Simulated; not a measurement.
# The cost of calculations on C4H6Br2N2Pd

C4H6Br2N2Pd has 15 atoms, and is taken here as neutral and with spin multiplicity 1. A run at the RPA@PBE/def2-SVP level (209 basis functions) finished in 5.5 s, on 4 threads of an AMD EPYC 9R45 (Zen 5), building on an earlier run. Every run below took under a minute.

Neighbour distances: Pd–Br 2.45 Å, Pd–C 1.93 Å, C–N 1.16 to 1.41 Å, C–H 1.10 Å. Single points, computed with an electronic-structure code. Settings: no search from other starts; core potential. Each one ran with 4 threads of an AMD EPYC 9R45 (Zen 5).

| Method | Basis | Energy (hartree) | Correlation energy (hartree) | HOMO–LUMO gap (eV) | Dipole (D) | Wall time | Notes |
| --- | --- | --- | --- | --- | --- | --- | --- |
| PBE-D4 | def2-SVP (209 functions) | −5539.91781 | – | 2.58 | – | 1.9 s | started from an earlier run |
| r²SCAN-D4 | def2-TZVP (358 functions) | −5541.80563 | – | 2.88 | – | 6.0 s | started from an earlier run |
| HF | def2-SVPD (284 functions) | −5534.93000 | – | – | 13.61 | 5.5 s | also forces |
| HSE06-D4 | def2-TZVP (358 functions) | −5541.00744 | – | 3.87 | – | 8.0 s | started from an earlier run |
| PBE0-D4 | def2-SVP (209 functions) | −5540.06476 | – | 4.58 | – | 3.6 s | started from an earlier run |
| ωB97M-V | def2-TZVP (358 functions) | −5541.45405 | – | 8.78 | – | 18 s | started from an earlier run |
| PBE-QIDH | def2-TZVP (358 functions) | −5540.21417 | – | – | – | 38 s | 24 frozen orbitals; started from an earlier run; also forces |
| MP2 | def2-SVP (209 functions) | −5536.64115 | −1.72947 | – | – | 3.8 s | 24 frozen orbitals; started from an earlier run |
| RPA@PBE | def2-SVP (209 functions) | −5537.33960 | −2.55123 | – | – | 5.5 s | 24 frozen orbitals; started from an earlier run |

No ratio to PBE-D4/def2-SVP is drawn for the higher levels, because of different settings or a start from an earlier run.

The RPA@PBE/def2-SVP run was launched with `dft run in.yaml --threads 4 --pin off --events-out ev --progress --plain --max-ram 8704MiB`.

Times are wall-clock times, each measured once on a host shared with other jobs, which makes it rough. The times of the program are those of a development build of December 2026. The results hold for the settings shown, and need not be converged.
